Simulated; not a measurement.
# How long does CCSD(T) take for HSO2?

HSO2 has 4 atoms, and is taken here with a charge of −1 and with spin multiplicity 1. A run at the CCSD(T)/def2-TZVPPD level (148 basis functions) finished in 17 s, on 2 threads of an Arm Neoverse V1. Every run below took under a minute.

Neighbour distances: S–O 1.53 to 1.74 Å, O–H 0.96 Å. Single points, computed with an electronic-structure code. Settings: def2-TZVPPD (148 functions). Hardware for each run: 2 threads of an Arm Neoverse V1.

| Method | Energy (hartree) | Correlation energy (hartree) | HOMO–LUMO gap (eV) | Wall time | Notes |
| --- | --- | --- | --- | --- | --- |
| PBE-D4 | −549.01652 | – | – | 1.3 s |  |
| r²SCAN-D4 | −549.22766 | – | – | 2.4 s |  |
| B3LYP-D4 | −549.35081 | – | – | 1.6 s |  |
| PBE0-D4 | −549.02940 | – | 2.90 | 1.4 s |  |
| ωB97M-V | −549.26637 | – | – | 5.0 s |  |
| CCSD(T) | −548.60032 | −0.72125 | – | 17 s | 7 frozen orbitals |

With matching settings and hardware, r²SCAN-D4 took about 1.8 times as long as PBE-D4, ωB97M-V about 3.8 times and CCSD(T) about 13 times. The highest filled level lies above zero in at least one run, where the extra charge is then held only by the finite basis.

The CCSD(T) run was launched with `dft run in.yaml --threads 2 --pin off --events-out ev --progress --plain --max-ram 4352MiB`.

Each time is the wall time of a single run on a shared host, where other jobs can slow it. The program was a development build of December 2026, and later builds may differ in speed. Unless noted, its times include a search for a lower state from other starts. The results hold for the settings shown, and need not be converged.
